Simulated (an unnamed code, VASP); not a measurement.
# Timings for K2TaCuSe4: r²SCAN, HSE06 and more

The system is a crystal of composition K2TaCuSe4. A run at the HSE06 level (16 atoms, 2×2×2 k mesh) needed 5.4 min in the unnamed code, on 6 threads of an Intel Xeon Platinum 8488C (Sapphire Rapids).

Cell: 16 atoms, space group Fddd, edges of 13.883, 12.424 and 7.401 Å, angles of 84.9°, 63° and 32.1°, 29.54 Å³ per atom. Single points with forces, stress, DOS, Bader charges, populations and fields on a grid, run with the unnamed code. Settings: no spin polarisation. Hardware for each run: 6 threads of an Intel Xeon Platinum 8488C (Sapphire Rapids).

| Method | Basis | k mesh | Gap (eV) | Pressure (GPa) | Largest force (eV/Å) | Wall time | Notes |
| --- | --- | --- | --- | --- | --- | --- | --- |
| r²SCAN | PAW (an earlier set), 500 eV | 4×4×4 | 2.25 | 0.0 | 0.004 | 1.9 min | also bands on a path |
| HSE06 | PAW (an earlier set), 420 eV | 2×2×2 | 3.00 | 0.4 | 0.162 | 5.4 min | also bands on a path |
| PBE0 | PAW (an earlier set), 420 eV | 2×2×2 | 3.72 | 0.4 | 0.160 | 2.5 min |  |

No ratio to r²SCAN is drawn for HSE06 or PBE0, since the runs differ in settings.

The cell is the same as above. Single point with forces and stress, run with VASP 6.6.1. Settings: plane waves to 520 eV with PAW (Cu, K_sv, Se, Ta_pv); a 2×2×2 k mesh; no spin polarisation; PBE0 (PRECFOCK = Fast). Result: gap 3.73 eV, pressure 0.2 GPa, largest force 0.197 eV/Å.

Starting cell: 16 atoms, space group Fddd, edges of 13.738, 12.309 and 7.325 Å, angles of 84.8°, 63.2° and 32.1°, 28.92 Å³ per atom. Relaxation of cell and atoms, computed with the unnamed code. Settings: plane waves to 500 eV with PAW (an earlier set); a 4×4×4 k mesh; no spin polarisation. r²SCAN took 2.5 min on 6 threads of an Intel Xeon Platinum 8488C (Sapphire Rapids). Result: relaxed volume 29.54 Å³/atom, gap 2.25 eV.

The HSE06 run was launched with `dft run input.yaml --threads 6 --pin off --max-ram 14336MiB --backend cpu --events-out ev --progress --plain --runs-dir out`.

Times are wall-clock times, each measured once on a shared host, where other jobs can slow it. The times of the unnamed code are those of a development build of December 2026. Gaps are read on the k mesh, which can miss the band edges. Results belong to these settings; their convergence is not shown here.
